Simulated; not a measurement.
# Timings for AlBH2: PBE, CCSDT(Q) and more

AlBH2 has 4 atoms, and is taken here with a charge of +1 and with spin multiplicity 2. A run at the CCSDT(Q)/cc-pVTZ level (92 basis functions) took 4.8 s, on one NVIDIA H100 GPU and 2 threads of an AMD EPYC 7R13 (Zen 3).

Neighbour distances: Al–B 1.91 Å, Al–H 1.57 Å, B–H 1.18 Å. Single points, computed with an electronic-structure code.

| Method | Basis | Energy (hartree) | Correlation energy (hartree) | Wall time | Hardware | Notes |
| --- | --- | --- | --- | --- | --- | --- |
| PBE | cc-pVTZ (92 functions) | −267.88909 | – | 3.2 s | 1 × NVIDIA H100 + 2 threads, AMD EPYC 7R13 (Zen 3) | unrestricted |
| r²SCAN | cc-pVTZ (92 functions) | −268.02814 | – | 3.5 s | 1 × NVIDIA H100 + 2 threads, AMD EPYC 7R13 (Zen 3) | unrestricted |
| HF | cc-pVTZ (92 functions) | −267.41656 | – | 0.76 s | 1 thread, AMD EPYC 7R13 (Zen 3) | unrestricted |
| B3LYP | cc-pVTZ (92 functions) | −268.10661 | – | 2.6 s | 1 × NVIDIA H100 + 2 threads, AMD EPYC 7R13 (Zen 3) | unrestricted |
| PBE0 | cc-pVTZ (92 functions) | −267.92275 | – | 3.1 s | 1 × NVIDIA H100 + 2 threads, AMD EPYC 7R13 (Zen 3) | unrestricted |
| ωB97M-V | cc-pVTZ (92 functions) | −268.04315 | – | 4.3 s | 1 × NVIDIA H100 + 2 threads, AMD EPYC 7R13 (Zen 3) | unrestricted |
| B2PLYP | cc-pVTZ (92 functions) | −267.93427 | – | 3.1 s | 1 × NVIDIA H100 + 2 threads, AMD EPYC 7R13 (Zen 3) | 6 frozen orbitals; unrestricted |
| RPA@PBE | cc-pVTZ (92 functions) | −267.67950 | −0.27928 | 4.2 s | 1 × NVIDIA H100 + 2 threads, AMD EPYC 7R13 (Zen 3) | 6 frozen orbitals; unrestricted |
| CCSD(T) | cc-pVTZ (92 functions) | −267.56859 | −0.15203 | 4.2 s | 1 × NVIDIA H100 + 2 threads, AMD EPYC 7R13 (Zen 3) | 6 frozen orbitals; unrestricted |
| CCSD(T) | def2-QZVPP (187 functions) | −267.58026 | −0.15857 | 3.1 s | 1 × NVIDIA H100 + 1 thread, AMD EPYC 7R13 (Zen 3) | 6 frozen orbitals; unrestricted |
| CCSDT | 6-31G (26 functions) | −267.44059 | −0.08270 | 3.6 s | 1 thread, AMD EPYC 7B13 (Zen 3) | 6 frozen orbitals; unrestricted; also forces |
| CCSDT(Q) | cc-pVTZ (92 functions) | −267.56962 | −0.15306 | 4.8 s | 1 × NVIDIA H100 + 2 threads, AMD EPYC 7R13 (Zen 3) | 6 frozen orbitals; unrestricted |
| CCSDTQ | cc-pVDZ (42 functions) | −267.53176 | −0.13015 | 16 s | 1 × NVIDIA H100 + 2 threads, AMD EPYC 7R13 (Zen 3) | 6 frozen orbitals; unrestricted |
| full CI | 6-31G (26 functions) | −267.44067 | – | 2.8 s | 1 × NVIDIA H100 + 1 thread, AMD EPYC 7R13 (Zen 3) | 6 frozen orbitals; restricted open-shell |

No ratio to PBE/cc-pVTZ is drawn for the higher levels, because of different hardware or settings or searches for a lower state. CCSDT(Q)/cc-pVTZ lies 1.03 millihartree below CCSD(T)/cc-pVTZ.

Another geometry was used too. Neighbour distances: Al–B 2.05 Å, Al–H 1.60 Å, B–H 1.20 Å. Single points, run with an electronic-structure code. Settings: unrestricted. Each one ran with 1 thread of an Intel Xeon Platinum 8581C (Emerald Rapids).

| Method | Basis | Energy (hartree) | Correlation energy (hartree) | Wall time | Notes |
| --- | --- | --- | --- | --- | --- |
| PBE | 6-31G (26 functions) | −267.84046 | – | 0.69 s |  |
| MP2 | def2-SVP (42 functions) | −267.38648 | −0.09612 | 0.78 s | 6 frozen orbitals; also forces |

No ratio is drawn from the two times, since the runs differ in settings.

The CCSDT(Q)/cc-pVTZ run was launched with `dft run in.yaml --threads 2 --pin off --events-out ev --progress --plain --max-ram 16896MiB --backend cuda --devices 0, --max-vram 18GiB`.

Times are wall-clock times, each measured once on a host shared with other jobs, which makes it rough. Other jobs may have used the GPU too. The times of the program are those of a development build of December 2026. Unless noted, its times include a search for a lower state from other starts. The results hold for the settings shown, and need not be converged.
